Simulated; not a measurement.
Timings for C4H10SSi: r²SCAN, CCSD(T) and more

C4H10SSi (SMILES C=CC[SiH](C)S) has 16 atoms, and is taken here as neutral and with spin multiplicity 1. A run at the CCSD(T)/def2-SVP level (142 basis functions) finished in 14 s, on 2 threads of an Intel Xeon 6975P-C (Granite Rapids).

Neighbour distances include: Si–S 2.15 Å, Si–C 1.87 to 1.90 Å, C–C 1.34 to 1.49 Å, S–H 1.35 Å. Single points, computed with an electronic-structure code. Each run used 2 threads of an Intel Xeon 6975P-C (Granite Rapids).

Method   Basis                       Energy (hartree)  Correlation energy (hartree)  Wall time  Notes
MP2      def2-TZVPP (348 functions)  −844.85138        −0.98358                      11 s       14 frozen orbitals
CCSD(T)  def2-SVP (142 functions)    −844.34974        −0.89645                      14 s       14 frozen orbitals

No cost ratio is given, since the runs differ in settings.

Another geometry was used too. Neighbour distances include: Si–S 2.16 Å, Si–C 1.90 to 1.92 Å, C–C 1.32 to 1.49 Å, S–H 1.33 Å. Single point, run with an electronic-structure code. Settings: def2-SVP (142 functions); no search from other starts. r²SCAN-D4 took 1.8 s on 2 threads of an Intel Xeon 6975P-C (Granite Rapids). Result: energy −845.66738 hartree, HOMO–LUMO gap 5.24 eV.

The CCSD(T)/def2-SVP run was launched with:
    dft run input.yaml --threads 2 --pin off --max-ram 5220MiB --events-out events.jsonl --progress --plain --runs-dir runs

Times are wall-clock times, each measured once on a host shared with other jobs, which makes it rough. The program was a development build of December 2026, and later builds may differ in speed. Unless noted, its times include a search for a lower state from other starts. Results belong to these settings; their convergence is not shown here.
